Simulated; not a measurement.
# The cost of calculations on AlSnSi2H6

AlSnSi2H6 has 10 atoms, and is taken here with a charge of +1 and with spin multiplicity 1. A run at the r²SCAN-D4/def2-SVP level (110 basis functions) took 2.1 s, on 2 threads of an Intel Xeon 6975P-C (Granite Rapids). Every run below took under ten seconds.

Neighbour distances include: Sn–Si 2.69 to 3.06 Å, Al–Sn 2.95 Å, Al–Si 2.55 Å, Si–H 1.50 to 1.55 Å. Single points, run with an electronic-structure code. Hardware for each run: 2 threads of an Intel Xeon 6975P-C (Granite Rapids).
- r²SCAN-D4 (def2-SVP, 110 functions; no search from other starts; core potential): 2.1 s; energy −1038.68101 hartree, HOMO–LUMO gap 1.22 eV
- HF (STO-3G, 60 functions): 0.83 s; energy −6776.70971 hartree

No cost ratio is given, since the runs differ in settings.

The r²SCAN-D4/def2-SVP run was launched with `dft run input.yaml --threads 2 --pin off --max-ram 4350MiB --events-out events.jsonl --progress --plain --runs-dir runs`.

Times are wall-clock times, each measured once on a shared host, where other jobs can slow it. The times of the program are those of a development build of December 2026. Unless noted, its times include a search for a lower state from other starts. The results hold for the settings shown, and need not be converged.
